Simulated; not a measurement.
# What r²SCAN and CCSD(T) cost for C4H7BBrN

C4H7BBrN (SMILES C#CCN(C)BBr) has 14 atoms, and is taken here as neutral and with spin multiplicity 1. A run at the CCSD(T)/def2-SVP level (151 basis functions) needed 44 s, on 4 threads of an Arm Neoverse V1. Every run below took under a minute.

Neighbour distances include: B–Br 1.94 Å, C–N 1.46 Å, C–C 1.21 to 1.47 Å, B–N 1.39 Å. Single points, computed with an electronic-structure code. Each one ran with 4 threads of an Arm Neoverse V1.

| Method | Basis | Energy (hartree) | Correlation energy (hartree) | Wall time | Notes |
| --- | --- | --- | --- | --- | --- |
| MP2 | def2-TZVPP (332 functions) | −2808.41516 | −1.23086 | 11 s | 15 frozen orbitals |
| CCSD(T) | def2-SVP (151 functions) | −2807.71525 | −1.10379 | 44 s | 15 frozen orbitals |

No cost ratio is given, since the runs differ in settings.

Another geometry was used too. Neighbour distances include: B–Br 1.89 Å, C–N 1.45 to 1.46 Å, C–C 1.20 to 1.45 Å, B–N 1.38 Å. Single point, computed with an electronic-structure code. Settings: def2-SVP (151 functions); no search from other starts. r²SCAN-D4 took 2.4 s on 4 threads of an Arm Neoverse V1. Result: energy −2809.74965 hartree.

The CCSD(T)/def2-SVP run was launched with `dft run input.yaml --threads 4 --pin off --max-ram 7830MiB --events-out events.jsonl --progress --plain --runs-dir runs`.

Each time is the wall time of a single run on a shared host, where other jobs can slow it. The times of the program are those of a development build of December 2026. Unless noted, its times include a search for a lower state from other starts. Results belong to these settings; their convergence is not shown here.
